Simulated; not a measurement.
# Timings for CH6Si2Te: HF and r²SCAN

CH6Si2Te (SMILES C[SiH2][Te]#[SiH]) has 10 atoms, and is taken here as neutral and with spin multiplicity 1. A run at the r²SCAN-D4/def2-SVP level (106 basis functions) needed 2.3 s, on 2 threads of an Intel Xeon at 2.7 GHz.

Neighbour distances: Si–Te 2.47 to 2.51 Å, Si–C 1.89 Å, Si–H 1.46 to 1.50 Å, C–H 1.09 Å. Single points, run with an electronic-structure code. Each one ran with 2 threads of an Intel Xeon at 2.7 GHz.

| Method | Basis | Energy (hartree) | Wall time | Notes |
| --- | --- | --- | --- | --- |
| r²SCAN-D4 | def2-SVP (106 functions) | −888.52732 | 2.3 s | no search from other starts; core potential |
| HF | STO-3G (56 functions) | −7159.26569 | 0.73 s |  |

No cost ratio is given, since the runs differ in settings.

The r²SCAN-D4/def2-SVP run was launched with `dft run input.yaml --threads 2 --pin off --max-ram 4350MiB --events-out events.jsonl --progress --plain --runs-dir runs`.

Times are wall-clock times, each measured once on a host shared with other jobs, which makes it rough. The times of the program are those of a development build of December 2026. Unless noted, its times include a search for a lower state from other starts. Results belong to these settings; their convergence is not shown here.
